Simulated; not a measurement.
# How long does HSE06 take for Ga47SnO72?

The system is a supercell of composition Ga47SnO72 with a charge of +1 per cell. A run at the HSE06 level (120 atoms, 1×1×1 shifted k mesh) finished in 53 s, on one NVIDIA GB200 GPU and 8 threads of an Arm Neoverse V2. Every run below took under a minute.

Cell: 120 atoms, edges of 12.277, 9.142 and 11.621 Å, angles of 90°, 103.7° and 90°, 10.56 Å³ per atom. Single point with forces, populations and analysis of states, computed with an electronic-structure code. Settings: plane waves to 420 eV with PAW; a 1×1×1 shifted k mesh; no spin polarisation; symmetry off. HSE06 took 53 s on one NVIDIA GB200 GPU and 8 threads of an Arm Neoverse V2. Result: gap 4.78 eV, largest force 0.446 eV/Å.

Starting cell: 120 atoms, edges of 12.277, 9.142 and 11.621 Å, angles of 90°, 103.7° and 90°, 10.56 Å³ per atom. Its atoms' positions may differ from those above. Relaxation of the atoms, computed with an electronic-structure code. Further output: populations. Settings: plane waves to 420 eV with PAW; a 1×1×1 shifted k mesh; no spin polarisation; symmetry off. PBEsol took 7.9 s on one NVIDIA GB200 GPU and 8 threads of an Arm Neoverse V2. Result: gap 2.96 eV.

The HSE06 run was launched with `dft run in.yaml --threads 8 --pin off --max-ram 118750MiB --runs-dir r --events-out ev --progress --plain --backend cuda --devices 0, --max-vram 170GiB`.

Each time is the wall time of a single run on a shared host, where other jobs can slow it. Other jobs may have used the GPU too. The times of the program are those of a development build of December 2026. Gaps lie between the cell's highest filled and lowest empty level on the k mesh. Results belong to these settings; their convergence is not shown here.
